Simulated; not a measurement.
# ZnAlSiH3O at 2 levels of theory: results, times and hardware

ZnAlSiH3O has 7 atoms, and is taken here as neutral and with spin multiplicity 1. A run at the r²SCAN-D4/def2-SVP level (96 basis functions) needed 1.8 s, on 1 thread of an Intel Xeon 6975P-C (Granite Rapids). Every run below took under ten seconds.

Neighbour distances include: Zn–Si 2.57 Å, Zn–Al 2.77 Å, Al–Si 2.53 Å, Si–O 1.51 Å. Single points, run with an electronic-structure code. Hardware for each run: 1 thread of an Intel Xeon 6975P-C (Granite Rapids).
- r²SCAN-D4 (def2-SVP, 96 functions; no search from other starts): 1.8 s; energy −2387.70478 hartree, HOMO–LUMO gap 2.21 eV
- HF (STO-3G, 44 functions): 1.4 s; energy −2357.32188 hartree

No cost ratio is given, since the runs differ in settings.

The r²SCAN-D4/def2-SVP run was launched with `dft run input.yaml --threads 1 --pin off --max-ram 2610MiB --events-out events.jsonl --progress --plain --runs-dir runs`.

Times are wall-clock times, each measured once on a shared host, where other jobs can slow it. The times of the program are those of a development build of December 2026. Unless noted, its times include a search for a lower state from other starts. The results hold for the settings shown, and need not be converged.
